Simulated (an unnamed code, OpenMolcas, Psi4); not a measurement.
# What PBE cost for SiHCl2

SiHCl2 (SMILES Cl[SiH]Cl) has 4 atoms, and is taken here as neutral and with spin multiplicity 4, which need not be its ground state. A run at the MP3/cc-pVTZ level (116 basis functions) finished in Psi4, on 1 thread of an Intel Xeon 6975P-C (Granite Rapids).

Neighbour distances: Si–Cl 2.05 Å, Si–H 1.49 Å. Single points, computed with the unnamed code. Settings: STO-3G (28 functions); unrestricted. Hardware for each run: 1 thread of an Arm Neoverse V2.

| Method | Energy (hartree) | Correlation energy (hartree) | Wall time | Notes |
| --- | --- | --- | --- | --- |
| PBE | −1196.25588 | – | 16 s |  |
| SVWN5 | −1192.57689 | – | 6.6 s |  |
| r²SCAN | −1196.78683 | – | 47 s |  |
| HF | −1195.06053 | – | 1.2 s |  |
| B3LYP | −1196.80632 | – | 6.0 s |  |
| HSE06 | −1196.41267 | – | 7.2 s |  |
| ωB97M-V | −1196.91663 | – | 75 s |  |
| B2PLYP | −1196.33454 | – | 21 s | 15 frozen orbitals |
| MP2 | −1195.08433 | −0.02380 | 1.6 s | 15 frozen orbitals |
| CCSD(T) | −1195.09965 | −0.03912 | 1.9 s | 15 frozen orbitals |
| full CI | −1195.10244 | – | 3.6 s | 15 frozen orbitals |

No ratio to PBE is drawn for the higher levels, because of different settings or searches for a lower state. MP2 gives 61 % of the correlation energy of CCSD(T).

The geometry is the same as above. Single points, computed with Psi4 1.11. Settings: cc-pVTZ (116 functions); unrestricted. Each run used 1 thread of an Intel Xeon 6975P-C (Granite Rapids).

| Method | Energy (hartree) | Correlation energy (hartree) | Dipole (D) | Notes |
| --- | --- | --- | --- | --- |
| ωB97X-V | −1210.10509 | – | 0.50 |  |
| DSD-PBEP86 | −1209.39237 | – | – | 15 frozen orbitals; density fitting for correlation |
| MP3 | −1208.83645 | −0.52219 | – | 15 frozen orbitals |

No ratio to ωB97X-V is drawn for DSD-PBEP86 or MP3, since the runs differ in settings.

The geometry is the same as above. Single points, run with OpenMolcas 26.06. Settings: STO-3G (28 functions); unrestricted. Each one ran with 1 thread of an Arm Neoverse V1.

| Method | Energy (hartree) | Dipole (D) |
| --- | --- | --- |
| PBE | −1196.25589 | 3.58 |
| r²SCAN | −1196.78691 | 3.62 |
| HF | −1195.06053 | 4.71 |
| B3LYP | −1196.80287 | 2.13 |

The MP3/cc-pVTZ run was launched with `psi4 -n 1 job.dat job.out`.

Each time is the wall time of a single run on a shared host, where other jobs can slow it. The times of the unnamed code are those of a development build of December 2026. Unless noted, its times include a search for a lower state from other starts. Results belong to these settings; their convergence is not shown here.
